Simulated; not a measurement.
# CH2MgSi: results and run times by method

CH2MgSi (SMILES [CH]1=[SiH][Mg]1) has 5 atoms, and is taken here as neutral and with spin multiplicity 1. A run at the CCSD(T)/def2-TZVPP level (133 basis functions) took 12 s, on 2 threads of an Arm Neoverse V2.

Neighbour distances include: Mg–Si 2.37 Å, Si–C 1.77 Å, Mg–C 2.00 Å, Si–H 1.52 Å. Single points, computed with an electronic-structure code. Settings: def2-TZVPP (133 functions). Hardware for each run: 2 threads of an Arm Neoverse V2.

| Method | Energy (hartree) | Correlation energy (hartree) | HOMO–LUMO gap (eV) | Wall time | Notes |
| --- | --- | --- | --- | --- | --- |
| PBE-D4 | −528.46277 | – | – | 1.3 s |  |
| r²SCAN-D4 | −528.70301 | – | – | 2.7 s |  |
| B3LYP-D4 | −528.82689 | – | – | 1.6 s |  |
| PBE0-D4 | −528.50328 | – | 2.83 | 1.6 s |  |
| ωB97M-V | −528.72384 | – | – | 6.5 s |  |
| CCSD(T) | −527.98512 | −0.53113 | – | 12 s | 7 frozen orbitals |

With matching settings and hardware, r²SCAN-D4 took about 2.0 times as long as PBE-D4, ωB97M-V about 5.0 times and CCSD(T) about 9.2 times.

The CCSD(T) run was launched with `dft run in.yaml --threads 2 --pin off --events-out ev --progress --plain --max-ram 4352MiB`.

Each time is the wall time of a single run on a host shared with other jobs, which makes it rough. The program was a development build of December 2026, and later builds may differ in speed. Unless noted, its times include a search for a lower state from other starts. Results belong to these settings; their convergence is not shown here.
